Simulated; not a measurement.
# Timings for CuSi2NH6: r²SCAN, CCSD(T) and more

CuSi2NH6 has 10 atoms, and is taken here as neutral and with spin multiplicity 1. A run at the CCSD(T)/def2-SVP level (111 basis functions) took 19 s, on 2 threads of an Intel Xeon Platinum 8488C (Sapphire Rapids). Every run below took under a minute.

Neighbour distances include: Cu–Si 2.24 Å, Si–Si 2.34 Å, Si–N 1.75 Å, Si–H 1.50 to 1.51 Å. Single points, run with an electronic-structure code. Each one ran with 2 threads of an Intel Xeon Platinum 8488C (Sapphire Rapids).

| Method | Basis | Energy (hartree) | Correlation energy (hartree) | Wall time | Notes |
| --- | --- | --- | --- | --- | --- |
| MP2 | def2-TZVPP (263 functions) | −2276.13377 | −1.34098 | 9.9 s | 16 frozen orbitals |
| CCSD(T) | def2-SVP (111 functions) | −2275.08826 | −0.80208 | 19 s | 16 frozen orbitals |

No ratio is drawn from the two times, since the runs differ in settings.

Another geometry was used too. Neighbour distances include: Cu–Si 2.26 Å, Si–Si 2.33 Å, Si–N 1.76 Å, Si–H 1.47 to 1.51 Å. Single point, computed with an electronic-structure code. Settings: def2-SVP (111 functions); no search from other starts. r²SCAN-D4 took 1.8 s on 2 threads of an Intel Xeon Platinum 8488C (Sapphire Rapids). Result: energy −2277.30189 hartree, HOMO–LUMO gap 2.76 eV.

The CCSD(T)/def2-SVP run was launched with `dft run input.yaml --threads 2 --pin off --max-ram 5220MiB --events-out events.jsonl --progress --plain --runs-dir runs`.

Times are wall-clock times, each measured once on a shared host, where other jobs can slow it. The times of the program are those of a development build of December 2026. Unless noted, its times include a search for a lower state from other starts. Results belong to these settings; their convergence is not shown here.
